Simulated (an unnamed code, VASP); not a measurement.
# What PBE and HSE06 cost for H2Se

The system is H2Se in a periodic box. A run at the HSE06-D3(BJ) level (3 atoms, 1×1×1 k mesh) took 9.7 s in the unnamed code, on one NVIDIA H100 GPU and 2 threads of an AMD EPYC 7R13 (Zen 3).

Cell: 3 atoms, edges of 12.461, 12.961 and 13.461 Å, angles of 90°. Single points, computed with the unnamed code. Settings: a 1×1×1 k mesh; no spin polarisation. Each run used one NVIDIA H100 GPU and 2 threads of an AMD EPYC 7R13 (Zen 3).
- PBE (plane waves to 420 eV with PAW; also forces): 5.6 s; gap 4.80 eV, largest force 0.033 eV/Å
- revPBE-D3(BJ) (plane waves to 420 eV with PAW; also forces): 6.0 s; gap 4.75 eV, largest force 0.030 eV/Å
- r²SCAN (plane waves to 500 eV with PAW; also forces): 7.8 s; gap 5.52 eV, largest force 0.485 eV/Å
- HSE06-D3(BJ) (plane waves to 420 eV with PAW): 9.7 s; gap 5.86 eV

No ratio to PBE is drawn for r²SCAN or HSE06-D3(BJ), since the runs differ in settings. The gap is 1.06 eV wider with HSE06-D3(BJ) than with PBE.

Another structure of this composition, at the start: 3 atoms, edges of 11.000, 11.500 and 12.000 Å, angles of 90°. Relaxation of the atoms, run with VASP 6.6.1. Settings: plane waves to 520 eV with PAW (H, Se); a 1×1×1 k mesh; no spin polarisation; HSE06. Result: gap 5.86 eV.

Each step of the HSE06 run was launched with `mpirun -np 1 vasp_gam > vasp.out`.

Each time is the wall time of a single run on a shared host, where other jobs can slow it. Other jobs may have used the GPU too. The unnamed code was a development build of December 2026, and later builds may differ in speed. Gaps lie between the cell's highest filled and lowest empty level on the k mesh. Results belong to these settings; their convergence is not shown here.
